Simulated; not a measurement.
# The cost of calculations on C2H8AlBSi

C2H8AlBSi has 13 atoms, and is taken here as neutral and with spin multiplicity 1. A run at the CCSD(T)/def2-TZVPP level (289 basis functions) finished in 2.8 min, on 4 threads of an Arm Neoverse V1.

Neighbour distances include: Al–Si 2.57 Å, Si–C 1.83 Å, Al–C 1.98 to 2.05 Å, Al–B 2.21 Å. Single points, computed with an electronic-structure code. Each run used 4 threads of an Arm Neoverse V1.

| Method | Basis | Energy (hartree) | Correlation energy (hartree) | HOMO–LUMO gap (eV) | Dipole (D) | Wall time | Notes |
| --- | --- | --- | --- | --- | --- | --- | --- |
| PBE-D4 | def2-TZVPP (289 functions) | −637.40089 | – | 4.22 | 1.56 | 3.6 s | also forces |
| r²SCAN-D4 | def2-TZVPP (289 functions) | −637.72336 | – | 4.72 | 1.58 | 6.5 s | also forces |
| PBE0-D4 | def2-TZVPP (289 functions) | −637.47657 | – | 6.11 | – | 4.3 s |  |
| ωB97M-V | def2-TZVPP (289 functions) | −637.73753 | – | 9.95 | 1.63 | 16 s | also forces |
| ωB97X-V | def2-TZVPP (289 functions) | −637.72715 | – | 10.34 | – | 11 s |  |
| B2PLYP | def2-TZVPP (289 functions) | −637.49137 | – | – | – | 7.5 s | 13 frozen orbitals |
| MP2 | def2-QZVPP (551 functions) | −636.68098 | −0.69888 | – | – | 40 s | 13 frozen orbitals |
| CCSD(T) | def2-TZVPP (289 functions) | −636.70412 | −0.74294 | – | – | 2.8 min | 13 frozen orbitals |

On like hardware and at like settings, r²SCAN-D4/def2-TZVPP took about 1.8 times as long as PBE-D4/def2-TZVPP, and ωB97M-V/def2-TZVPP about 4.5 times. No ratio to PBE-D4/def2-TZVPP is drawn for the other higher levels, since the runs differ in settings.

The CCSD(T)/def2-TZVPP run was launched with `dft run in.yaml --threads 4 --pin off --events-out ev --progress --plain --max-ram 10444MiB`.

Each time is the wall time of a single run on a host shared with other jobs, which makes it rough. The times of the program are those of a development build of December 2026. Unless noted, its times include a search for a lower state from other starts. The results hold for the settings shown, and need not be converged.
